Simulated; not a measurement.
# The cost of calculations on TaP

The system is a crystal of composition TaP. A run at the r²SCAN level (4 atoms, 10×10×8 k mesh) finished in 9.2 s, on 2 threads of an Arm Neoverse V1. Every run below took under ten seconds.

Cell: 4 atoms, space group P6_3/mmc, edges of 3.295, 3.295 and 6.735 Å, angles of 90°, 90° and 120°, 15.83 Å³ per atom. Single points with forces, stress and populations, run with an electronic-structure code. Settings: a 10×10×8 k mesh; no spin polarisation. Hardware for each run: 2 threads of an Arm Neoverse V1.

| Method | Basis | Gap (eV) | Pressure (GPa) | Wall time | Notes |
| --- | --- | --- | --- | --- | --- |
| LDA | PAW, 420 eV | none | −9.5 | 3.2 s |  |
| PBEsol | PAW, 420 eV | none | −5.8 | 3.4 s |  |
| r²SCAN | PAW, 500 eV | none | −2.2 | 9.2 s | also fields on a grid |

No ratio to LDA is drawn for r²SCAN, since the runs differ in settings.

The r²SCAN run was launched with `dft run input.yaml --threads 2 --pin off --max-ram 2662MiB --backend cpu --events-out ev --progress --plain --runs-dir out`.

Each time is the wall time of a single run on a host shared with other jobs, which makes it rough. The program was a development build of December 2026, and later builds may differ in speed. The results hold for the settings shown, and need not be converged.
